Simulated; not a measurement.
# How long does PBE0 take for AlH2SeF3?

AlH2SeF3 (SMILES [F][Al-]([F])([F])[SeH2+]) has 7 atoms, and is taken here as neutral and with spin multiplicity 3, which need not be its ground state. A run at the PBE0/def2-TZVPD level (238 basis functions) finished in 34 s, on 2 threads of an Arm Neoverse V1. Every run below took under a minute.

Neighbour distances: Al–Se 2.59 Å, Al–F 1.66 Å, Se–H 1.47 Å. Single point, run with an electronic-structure code. Settings: def2-TZVPD (238 functions); unrestricted. PBE0 took 34 s on 2 threads of an Arm Neoverse V1. Result: energy −2944.20793 hartree.

Another geometry was used too. Neighbour distances: Al–Se 2.55 Å, Al–F 1.64 to 1.65 Å, Se–H 1.45 Å. Single point, computed with an electronic-structure code. Settings: def2-SVP (102 functions); unrestricted; no search from other starts. r²SCAN-D4 took 4.5 s on 2 threads of an Arm Neoverse V1. Result: energy −2943.96678 hartree.

The PBE0/def2-TZVPD run was launched with `dft run input.yaml --threads 2 --pin off --max-ram 5220MiB --events-out events.jsonl --progress --plain --runs-dir runs`.

Times are wall-clock times, each measured once on a host shared with other jobs, which makes it rough. The times of the program are those of a development build of December 2026. Unless noted, its times include a search for a lower state from other starts. The results hold for the settings shown, and need not be converged.
